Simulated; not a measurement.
# What HF and r²SCAN cost for GaAlSi2H3Cl

GaAlSi2H3Cl has 8 atoms, and is taken here as neutral and with spin multiplicity 1. A run at the r²SCAN-D4/def2-SVP level (119 basis functions) needed 5.1 s, on 2 threads of an Intel Xeon Platinum 8259CL (Cascade Lake). Every run below took under ten seconds.

Neighbour distances include: Ga–Si 2.69 Å, Ga–Al 2.74 Å, Al–Cl 2.03 Å, Si–Si 2.21 Å. Single points, run with an electronic-structure code. Each one ran with 2 threads of an Intel Xeon Platinum 8259CL (Cascade Lake).

| Method | Basis | Energy (hartree) | HOMO–LUMO gap (eV) | Wall time | Notes |
| --- | --- | --- | --- | --- | --- |
| r²SCAN-D4 | def2-SVP (119 functions) | −3207.40148 | 0.09 | 5.1 s | no search from other starts |
| HF | STO-3G (57 functions) | −3167.15339 | – | 6.6 s |  |

No ratio is drawn from the two times, since the runs differ in settings.

The r²SCAN-D4/def2-SVP run was launched with `dft run input.yaml --threads 2 --pin off --max-ram 4350MiB --events-out events.jsonl --progress --plain --runs-dir runs`.

Times are wall-clock times, each measured once on a shared host, where other jobs can slow it. The program was a development build of December 2026, and later builds may differ in speed. Unless noted, its times include a search for a lower state from other starts. The results hold for the settings shown, and need not be converged.
